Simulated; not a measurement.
# Timings for KO3I: PBE, HSE06 and more

The system is a crystal of composition KO3I. A run at the HSE06 level (5 atoms, 4×4×4 k mesh) finished in 21 s, on 4 threads of an Arm Neoverse V2. Every run below took under a minute.

Cell: 5 atoms, space group R3m, edges of 4.472 Å, angles of 88.5°, 17.87 Å³ per atom. Single points with forces and stress, run with an electronic-structure code. Settings: no spin polarisation.
- PBE (plane waves to 420 eV with PAW; 4×4×4 mesh): 0.89 s on 4 threads of an Arm Neoverse V2; gap 2.60 eV, pressure 3.6 GPa, largest force 0.807 eV/Å
- r²SCAN (plane waves to 500 eV with PAW; 6×6×6 mesh; also bands on a path): 12 s on 4 threads of an Arm Neoverse N1; gap 2.93 eV, pressure 0.0 GPa, largest force 0.003 eV/Å
- HSE06 (plane waves to 420 eV with PAW; 4×4×4 mesh): 21 s on 4 threads of an Arm Neoverse V2; gap 3.64 eV, pressure −0.9 GPa, largest force 0.625 eV/Å
- PBE0 (plane waves to 420 eV with PAW; 4×4×4 mesh; also bands on a path): 29 s on one NVIDIA H100 GPU and 2 threads of an AMD EPYC 7R13 (Zen 3); gap 4.35 eV, pressure −0.9 GPa, largest force 0.634 eV/Å

No ratio to PBE is drawn for r²SCAN, HSE06 or PBE0, because of different hardware or settings or a very short run. The gap is 1.04 eV wider with HSE06 than with PBE.

Starting cell: 5 atoms, space group R3m, edges of 4.572 Å, angles of 87.1°, 19.04 Å³ per atom. Relaxations of cell and atoms, computed with an electronic-structure code. Settings: a 6×6×6 k mesh; no spin polarisation. Each one ran with 2 threads of an AMD EPYC 7R13 (Zen 3).
- LDA (plane waves to 420 eV with PAW): 28 s; relaxed volume 15.89 Å³/atom, gap 1.83 eV
- r²SCAN (plane waves to 500 eV with PAW): 37 s; relaxed volume 17.87 Å³/atom, gap 2.93 eV

No ratio is drawn from the two times, since the runs differ in settings.

The HSE06 run was launched with `dft run input.yaml --threads 4 --pin off --max-ram 4608MiB --backend cpu --events-out ev --progress --plain --runs-dir out`.

Times are wall-clock times, each measured once on a host shared with other jobs, which makes it rough. Other jobs may have used the GPU too. The program was a development build of December 2026, and later builds may differ in speed. Gaps are read on the k mesh, which can miss the band edges. Results belong to these settings; their convergence is not shown here.
